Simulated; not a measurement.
# What HF and r²SCAN cost for CH2ClF2Si

CH2ClF2Si (SMILES F[Si](F)CCl) has 7 atoms, and is taken here as neutral and with spin multiplicity 2. A run at the r²SCAN-D4/def2-SVP level (88 basis functions) finished in 1.9 s, on 2 threads of an Intel Xeon 6975P-C (Granite Rapids). Every run below took under ten seconds.

Neighbour distances: C–Cl 1.80 Å, Si–F 1.61 Å, Si–C 1.91 Å, C–H 1.09 Å. Single points, run with an electronic-structure code. Settings: unrestricted. Hardware for each run: 2 threads of an Intel Xeon 6975P-C (Granite Rapids).
- r²SCAN-D4 (def2-SVP, 88 functions; no search from other starts): 1.9 s; energy −988.17109 hartree
- HF (STO-3G, 35 functions): 0.14 s; energy −974.83441 hartree

No cost ratio is given, since the runs differ in settings.

The r²SCAN-D4/def2-SVP run was launched with `dft run input.yaml --threads 2 --pin off --max-ram 4350MiB --events-out events.jsonl --progress --plain --runs-dir runs`.

Times are wall-clock times, each measured once on a shared host, where other jobs can slow it. The times of the program are those of a development build of December 2026. Unless noted, its times include a search for a lower state from other starts. Results belong to these settings; their convergence is not shown here.
